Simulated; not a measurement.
# The cost of calculations on CH6NOSc

CH6NOSc has 10 atoms, and is taken here with a charge of −1 and with spin multiplicity 2. A run at the ωB97X-V/def2-TZVPD level (216 basis functions) needed 27 s, on 4 threads of an Arm Neoverse V1. Every run below took under a minute.

Neighbour distances include: Sc–O 1.87 Å, Sc–N 1.98 Å, Sc–C 2.21 Å, O–H 0.95 Å. Single points with forces, computed with an electronic-structure code. Each one ran with 4 threads of an Arm Neoverse V1.

| Method | Basis | Energy (hartree) | Wall time | Notes |
| --- | --- | --- | --- | --- |
| ωB97 | def2-mTZVPP (130 functions) | −932.51446 | 12 s | unrestricted |
| ωB97X-V | def2-TZVPD (216 functions) | −932.39409 | 27 s | restricted open-shell |

No cost ratio is given, since the runs differ in settings.

The ωB97X-V/def2-TZVPD run was launched with `dft run in.yaml --threads 4 --pin off --events-out ev --progress --plain --max-ram 10444MiB`.

Times are wall-clock times, each measured once on a shared host, where other jobs can slow it. The times of the program are those of a development build of December 2026. Unless noted, its times include a search for a lower state from other starts. The results hold for the settings shown, and need not be converged.
